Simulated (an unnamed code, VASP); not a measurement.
# AuSi31 at 4 levels of theory: results, times and hardware

The system is a supercell of composition AuSi31 with a charge of +1 per cell. A run at the PBE0 level (32 atoms, 1×1×1 shifted k mesh) finished in VASP, with 1 MPI rank on an Intel Xeon Platinum 8488C (Sapphire Rapids).

Cell: 32 atoms, edges of 9.474 Å, angles of 109.5°, 20.46 Å³ per atom. Single points with forces, computed with the unnamed code. Settings: a 1×1×1 shifted k mesh; no spin polarisation. Hardware for each run: one NVIDIA H100 GPU and 2 threads of an AMD EPYC 7R13 (Zen 3).
- LDA (plane waves to 420 eV with PAW (an earlier set)): 12 s; gap 0.33 eV, largest force 0.192 eV/Å
- PBE (plane waves to 550 eV with PAW (an earlier set)): 12 s; gap 0.35 eV, largest force 0.005 eV/Å
- r²SCAN (plane waves to 500 eV with PAW (an earlier set)): 17 s; gap 0.42 eV, largest force 0.049 eV/Å

No ratio to PBE is drawn for r²SCAN, since the runs differ in settings.

Cell: 32 atoms, edges of 9.474 Å, angles of 109.5°, 20.46 Å³ per atom. Its atoms' positions may differ from those above. Single point with forces and stress, computed with VASP 6.6.1. Settings: plane waves to 400 eV with PAW (Au, Si); a 1×1×1 shifted k mesh; no spin polarisation; PBE0 (PRECFOCK = Fast) with 1 MPI rank on an Intel Xeon Platinum 8488C (Sapphire Rapids). Result: largest force 0.118 eV/Å.

PBE0 includes a first step with PBE.

Another structure of this composition, at the start: 32 atoms, edges of 9.429 Å, angles of 109.5°, 20.16 Å³ per atom. Relaxation of the atoms, run with the unnamed code. Further output: fields on a grid. Settings: plane waves to 500 eV with PAW; a 2×2×2 shifted k mesh; no spin polarisation. r²SCAN took 57 s on 8 threads of an Arm Neoverse V1. Result: no gap.

Each step of the PBE0 run was launched with `mpirun -np 1 vasp_std > vasp.out`.

Each time is the wall time of a single run on a shared host, where other jobs can slow it. Other jobs may have used the GPU too. The unnamed code was a development build of December 2026, and later builds may differ in speed. Gaps lie between the cell's highest filled and lowest empty level on the k mesh. The 1×1×1 mesh is coarse, and a denser one would cost more. Results belong to these settings; their convergence is not shown here.
